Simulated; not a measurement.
SiSbPF at 2 levels of theory: results, times and hardware

SiSbPF (SMILES F[Si]#[P]=[Sb-]) has 4 atoms, and is taken here with a charge of −1 and with spin multiplicity 1. A run at the r²SCAN-D4/def2-SVPD level (103 basis functions) finished in 8.4 s, on 1 thread of an AMD EPYC (Zen 3). Every run below took under ten seconds.

Neighbour distances: Sb–P 2.40 Å, Si–P 2.15 Å, Si–F 1.69 Å. Single points, computed with an electronic-structure code. Each run used 1 thread of an AMD EPYC (Zen 3).

Method     Basis                      Energy (hartree)  Wall time  Notes
r²SCAN-D4  def2-SVPD (103 functions)  −970.75421        8.4 s      no search from other starts; core potential
HF         STO-3G (50 functions)      −6971.71416       3.3 s

No ratio is drawn from the two times, since the runs differ in settings.

The r²SCAN-D4/def2-SVPD run was launched with:
    dft run input.yaml --threads 1 --pin off --max-ram 2610MiB --events-out events.jsonl --progress --plain --runs-dir runs

Times are wall-clock times, each measured once on a host shared with other jobs, which makes it rough. The times of the program are those of a development build of December 2026. Unless noted, its times include a search for a lower state from other starts. The results hold for the settings shown, and need not be converged.
